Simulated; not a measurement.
# C4H4N2OSe: results and run times by method

C4H4N2OSe (SMILES CC(=O)c1nnc[se]1) has 12 atoms, and is taken here as neutral and with spin multiplicity 1. A run at the CCSD(T)/def2-SVP level (150 basis functions) finished in 56 s, on 4 threads of an Arm Neoverse V1. Every run below took under a minute.

Neighbour distances include: C–Se 1.86 to 1.87 Å, C–O 1.21 Å, N–N 1.34 Å, C–N 1.30 Å. Single points, run with an electronic-structure code. Each one ran with 4 threads of an Arm Neoverse V1.
- MP2 (def2-TZVPP, 321 functions; 16 frozen orbitals): 13 s; energy −2739.01572 hartree, correlation energy −1.53630 hartree
- CCSD(T) (def2-SVP, 150 functions; 16 frozen orbitals): 56 s; energy −2738.13053 hartree, correlation energy −1.34329 hartree

No cost ratio is given, since the runs differ in settings.

Another geometry was used too. Neighbour distances include: C–Se 1.88 to 1.90 Å, C–O 1.21 Å, N–N 1.31 Å, C–N 1.29 Å. Single point, run with an electronic-structure code. Settings: def2-SVP (150 functions); no search from other starts. r²SCAN-D4 took 2.2 s on 4 threads of an Arm Neoverse V1. Result: energy −2740.34291 hartree.

The CCSD(T)/def2-SVP run was launched with `dft run input.yaml --threads 4 --pin off --max-ram 7830MiB --events-out events.jsonl --progress --plain --runs-dir runs`.

Each time is the wall time of a single run on a shared host, where other jobs can slow it. The program was a development build of December 2026, and later builds may differ in speed. Unless noted, its times include a search for a lower state from other starts. The results hold for the settings shown, and need not be converged.
